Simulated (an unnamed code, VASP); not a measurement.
# Timings for LaPdO3: PBE and r²SCAN

The system is a crystal of composition LaPdO3. A run at the r²SCAN level (20 atoms, 7×5×7 k mesh) took 44 min in VASP, with 4 MPI ranks on an Intel Xeon 6975P-C (Granite Rapids).

Starting cell: 20 atoms, space group Pnma, edges of 5.955, 7.955 and 5.601 Å, angles of 90°, 13.27 Å³ per atom. Relaxation of cell and atoms, run with the unnamed code. Settings: plane waves to 420 eV with PAW; a 6×4×6 k mesh; no spin polarisation; PBE. Result: relaxed volume 13.31 Å³/atom, no gap.

Another cell: 20 atoms, space group Pnma, edges of 5.913, 7.824 and 5.625 Å, angles of 90°, 13.01 Å³ per atom. Single point with forces and stress, run with VASP 6.6.1. Settings: plane waves to 520 eV with PAW (La, O, Pd); a 7×5×7 k mesh; no spin polarisation. r²SCAN took 44 min with 4 MPI ranks on an Intel Xeon 6975P-C (Granite Rapids). Result: no gap, pressure −0.1 GPa, largest force 0.043 eV/Å.

The time of r²SCAN includes a first step with PBE, which took 13 min.

Each step of the r²SCAN run was launched with `mpirun -np 4 vasp_std > vasp.out`.

Times are wall-clock times, each measured once on a shared host, where other jobs can slow it. The results hold for the settings shown, and need not be converged.
